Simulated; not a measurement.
# Timings for C2H7BrSi: RPBE and ωB97M-V

C2H7BrSi (SMILES C[SiH2]CBr) has 11 atoms, and is taken here as neutral and with spin multiplicity 3, which need not be its ground state. A run at the ωB97M-V/def2-mTZVP level (117 basis functions) took 11 s, on 4 threads of an Intel Xeon 6975P-C (Granite Rapids). Every run below took under a minute.

Neighbour distances: C–Br 1.95 Å, Si–C 1.86 to 1.88 Å, Si–H 1.49 Å, C–H 1.09 Å. Single point with forces, computed with an electronic-structure code. Settings: def2-mTZVP (117 functions); unrestricted. ωB97M-V took 11 s on 4 threads of an Intel Xeon 6975P-C (Granite Rapids). Result: energy −2943.67856 hartree, dipole 0.83 D.

Another geometry was used too. Neighbour distances: C–Br 1.79 Å, Si–C 1.71 to 1.73 Å, Si–H 1.37 Å, C–H 1.00 to 1.01 Å. The geometry need not be a minimum. Single point with forces, run with an electronic-structure code. Settings: def2-TZVP (189 functions); unrestricted. RPBE-D4 took 4.6 s on 4 threads of an Intel Xeon 6975P-C (Granite Rapids). Result: energy −2943.67651 hartree, dipole 1.08 D.

The ωB97M-V/def2-mTZVP run was launched with `dft run in.yaml --threads 4 --pin off --events-out ev --progress --plain --max-ram 10444MiB`.

Times are wall-clock times, each measured once on a shared host, where other jobs can slow it. The program was a development build of December 2026, and later builds may differ in speed. Unless noted, its times include a search for a lower state from other starts. The results hold for the settings shown, and need not be converged.
